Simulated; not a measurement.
# C3H9FNTi: results and run times by method

C3H9FNTi has 15 atoms, and is taken here as neutral and with spin multiplicity 4, which need not be its ground state. A run at the CCSD(T)/def2-TZVPP level (345 basis functions) finished in 61 s, on one NVIDIA H100 GPU and 2 threads of an AMD EPYC 7R13 (Zen 3). Every run below took under five minutes.

Neighbour distances include: Ti–F 1.80 Å, Ti–N 2.12 Å, Ti–C 2.21 Å, C–N 1.43 Å. Single points, computed with an electronic-structure code. Settings: unrestricted. Each one ran with one NVIDIA H100 GPU and 2 threads of an AMD EPYC 7R13 (Zen 3).

| Method | Basis | Energy (hartree) | Correlation energy (hartree) | Wall time | Notes |
| --- | --- | --- | --- | --- | --- |
| PBE | def2-TZVP (254 functions) | −1123.33866 | – | 7.0 s |  |
| r²SCAN | def2-TZVP (254 functions) | −1123.71665 | – | 7.0 s |  |
| B3LYP | def2-TZVP (254 functions) | −1123.91778 | – | 7.0 s |  |
| PBE0 | def2-TZVP (254 functions) | −1123.37563 | – | 7.0 s |  |
| ωB97M-V | def2-TZVP (254 functions) | −1123.69627 | – | 16 s |  |
| B2PLYP | def2-TZVP (254 functions) | −1123.40621 | – | 9.5 s | 14 frozen orbitals |
| MP2 | def2-QZVPP (648 functions) | −1122.44682 | −1.13296 | 20 s | 14 frozen orbitals |
| CCSD(T) | def2-TZVPP (345 functions) | −1122.44982 | −1.16428 | 61 s | 14 frozen orbitals |

No ratio to PBE/def2-TZVP is drawn for the higher levels, because of different settings or searches for a lower state.

The CCSD(T)/def2-TZVPP run was launched with `dft run in.yaml --threads 2 --pin off --events-out ev --progress --plain --max-ram 49920MiB --backend cuda --devices 0, --max-vram 37GiB`.

Each time is the wall time of a single run on a shared host, where other jobs can slow it. Other jobs may have used the GPU too. The times of the program are those of a development build of December 2026. Unless noted, its times include a search for a lower state from other starts. The results hold for the settings shown, and need not be converged.
